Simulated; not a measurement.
# What HF and r²SCAN cost for C2BCl

C2BCl has 4 atoms, and is taken here with a charge of −1 and with spin multiplicity 2. A run at the r²SCAN-D4/def2-SVPD level (87 basis functions) took 22 s, on 1 thread of an Arm Neoverse V1.

Neighbour distances: B–Cl 1.67 Å, C–C 1.20 Å. No bond of normal length joins C2 and BCl, which come within 17.18 Å. Single points, computed with an electronic-structure code. Settings: unrestricted. Each one ran with 1 thread of an Arm Neoverse V1.
- r²SCAN-D4 (def2-SVPD, 87 functions; no search from other starts): 22 s; energy −560.69218 hartree
- HF (STO-3G, 24 functions): 1.3 s; energy −553.25270 hartree

No cost ratio is given, since the runs differ in settings. ⟨S²⟩ of the unrestricted determinant reaches 1.25, against 0.75 for a pure spin state.

The r²SCAN-D4/def2-SVPD run was launched with `dft run input.yaml --threads 1 --pin off --max-ram 2610MiB --events-out events.jsonl --progress --plain --runs-dir runs`.

Times are wall-clock times, each measured once on a shared host, where other jobs can slow it. The program was a development build of December 2026, and later builds may differ in speed. Unless noted, its times include a search for a lower state from other starts. Results belong to these settings; their convergence is not shown here.
